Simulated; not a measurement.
# How long does r²SCAN take for CuTe?

The system is a crystal of composition CuTe. A run at the r²SCAN level (4 atoms, 10×10×6 k mesh) took 85 s, on 2 threads of an Arm Neoverse V2.

Cell: 4 atoms, space group P6_3/mmc, edges of 4.240, 4.240 and 5.357 Å, angles of 90°, 90° and 120°, 20.86 Å³ per atom. Single points with forces and stress, run with an electronic-structure code. Settings: a 10×10×6 k mesh. Each run used 2 threads of an Arm Neoverse V2.

| Method | Basis | Gap (eV) | Pressure (GPa) | Wall time | Notes |
| --- | --- | --- | --- | --- | --- |
| PBE | PAW, 420 eV | none | 0.0 | 5.4 s | no spin polarisation |
| r²SCAN | PAW, 500 eV | none | −1.4 | 85 s | spin-polarised; also populations and fields on a grid |

No cost ratio is given, since the runs differ in settings.

The r²SCAN run was launched with `dft run input.yaml --threads 2 --pin off --max-ram 2662MiB --backend cpu --events-out ev --progress --plain --runs-dir out`.

Times are wall-clock times, each measured once on a shared host, where other jobs can slow it. The program was a development build of December 2026, and later builds may differ in speed. With spin, its times can include a search for a lower state. Some runs may not have reached the lowest state. The results hold for the settings shown, and need not be converged.
